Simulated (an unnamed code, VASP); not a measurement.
# KMoTl2F6 at 3 levels of theory: results, times and hardware

The system is a crystal of composition KMoTl2F6.

Starting cell: 10 atoms, space group Fm-3m, edges of 6.348 Å, angles of 60°, 18.09 Å³ per atom. Relaxations of cell and atoms, computed with the unnamed code.

| Method | Basis | k mesh | Relaxed volume (Å³/atom) | Gap (eV) | Net moment (μB) | Wall time | Hardware | Notes |
| --- | --- | --- | --- | --- | --- | --- | --- | --- |
| PBE | PAW, 420 eV | 8×8×8 | 19.48 | 0.47 | 3.00 | 5.4 min | 1 thread, Arm Neoverse V1 | spin-polarised; also populations |
| r²SCAN | PAW (an earlier set), 500 eV | 6×6×6 | 18.42 | none | – | 10 s | 4 threads, AMD EPYC 9R45 (Zen 5) | no spin polarisation |

No ratio is drawn from the two times, since the runs differ in hardware and settings.

Another cell: 10 atoms, space group Fm-3m, edges of 6.371 Å, angles of 60°, 18.28 Å³ per atom. Single point with forces and stress, run with VASP 6.6.1. Settings: plane waves to 520 eV with PAW (F, K_sv, Mo_sv, Tl_d); a 2×2×2 k mesh; no spin polarisation; HSE06 (PRECFOCK = Fast). Result: no gap, pressure 1.0 GPa, largest force 0.335 eV/Å.

Each step of the HSE06 run was launched with `mpirun -np 1 vasp_std > vasp.out`.

Times are wall-clock times, each measured once on a shared host, where other jobs can slow it. The unnamed code was a development build of December 2026, and later builds may differ in speed. With spin, its times can include a search for a lower state. Gaps are read on the k mesh, which can miss the band edges. The 2×2×2 mesh is coarse, and a denser one would cost more. The results hold for the settings shown, and need not be converged.
